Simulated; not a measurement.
The cost of calculations on LiAgF3

The system is a crystal of composition LiAgF3. A run at the r²SCAN level (10 atoms, 6×6×6 k mesh) took 1.9 min, on 1 thread of an Arm Neoverse N1. Every run below took under five minutes.

Cell: 10 atoms, space group C2/c, edges of 5.542, 5.542 and 5.691 Å, angles of 105.2°, 105.2° and 105°, 15.25 Å³ per atom. Single points with forces and stress, computed with an electronic-structure code. Settings: no spin polarisation. Each one ran with 1 thread of an Arm Neoverse N1.

Method  Basis        k mesh  Gap (eV)  Pressure (GPa)  Largest force (eV/Å)  Wall time
PBE     PAW, 420 eV  4×4×4   none      0.0             0.011                 20 s
r²SCAN  PAW, 500 eV  6×6×6   none      −2.9            0.144                 1.9 min

No ratio is drawn from the two times, since the runs differ in settings.

The r²SCAN run was launched with:
    dft run input.yaml --threads 1 --pin off --max-ram 2560MiB --backend cpu --events-out ev --progress --plain --runs-dir out

Each time is the wall time of a single run on a host shared with other jobs, which makes it rough. The times of the program are those of a development build of December 2026. The results hold for the settings shown, and need not be converged.
